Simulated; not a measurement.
# How long does r²SCAN take for C3H7Br?

C3H7Br has 11 atoms, and is taken here as neutral and with spin multiplicity 1. A run at the r²SCAN-D4/def2-SVP level (109 basis functions) needed 0.56 s, on 2 threads of an AMD EPYC 9R45 (Zen 5). Every run below took under ten seconds.

Neighbour distances: C–C 1.20 to 1.44 Å, Br–H 1.42 Å, C–H 1.05 to 1.09 Å. No bond of normal length joins C3H4, HBr, H and H, which come within 0.78 Å. Single points, computed with an electronic-structure code. Hardware for each run: 2 threads of an AMD EPYC 9R45 (Zen 5).

| Method | Basis | Energy (hartree) | Wall time | Notes |
| --- | --- | --- | --- | --- |
| r²SCAN-D4 | def2-SVP (109 functions) | −2692.09477 | 0.56 s | no search from other starts |
| HF | STO-3G (40 functions) | −2660.78510 | 0.10 s |  |

No cost ratio is given, since the runs differ in settings.

The r²SCAN-D4/def2-SVP run was launched with `dft run input.yaml --threads 2 --pin off --max-ram 4350MiB --events-out events.jsonl --progress --plain --runs-dir runs`.

Times are wall-clock times, each measured once on a host shared with other jobs, which makes it rough. The times of the program are those of a development build of December 2026. Unless noted, its times include a search for a lower state from other starts. Results belong to these settings; their convergence is not shown here.
